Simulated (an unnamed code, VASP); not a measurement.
# ZnSb2O4: results and run times by method

The system is a crystal of composition ZnSb2O4. A relaxation of cell and atoms at the r²SCAN+rVV10 level (7 atoms, 8×8×8 k mesh) finished in 29 s in the unnamed code, on 4 threads of an AMD EPYC 9R45 (Zen 5).

Starting cell: 7 atoms, space group R-3m, edges of 9.696 Å, angles of 22.1°, 16.15 Å³ per atom. Relaxation of cell and atoms, run with the unnamed code. Settings: plane waves to 500 eV with PAW; an 8×8×8 k mesh; no spin polarisation. r²SCAN+rVV10 took 29 s on 4 threads of an AMD EPYC 9R45 (Zen 5). Result: relaxed volume 15.67 Å³/atom, gap 2.18 eV.

The cell is the same as at the start above. Single point with forces, stress and fields on a grid, computed with VASP 6.6.1. Settings: plane waves to 600 eV with PAW (O, Sb, Zn); an 8×8×8 k mesh; no spin polarisation. PBEsol result: gap 2.01 eV, pressure 0.1 GPa, largest force 0.185 eV/Å.

The r²SCAN+rVV10 run was launched with `dft run input.yaml --threads 4 --pin off --max-ram 4608MiB --backend cpu --events-out ev --progress --plain --runs-dir out`.

Each time is the wall time of a single run on a host shared with other jobs, which makes it rough. The unnamed code was a development build of December 2026, and later builds may differ in speed. Gaps are read on the k mesh, which can miss the band edges. Results belong to these settings; their convergence is not shown here.
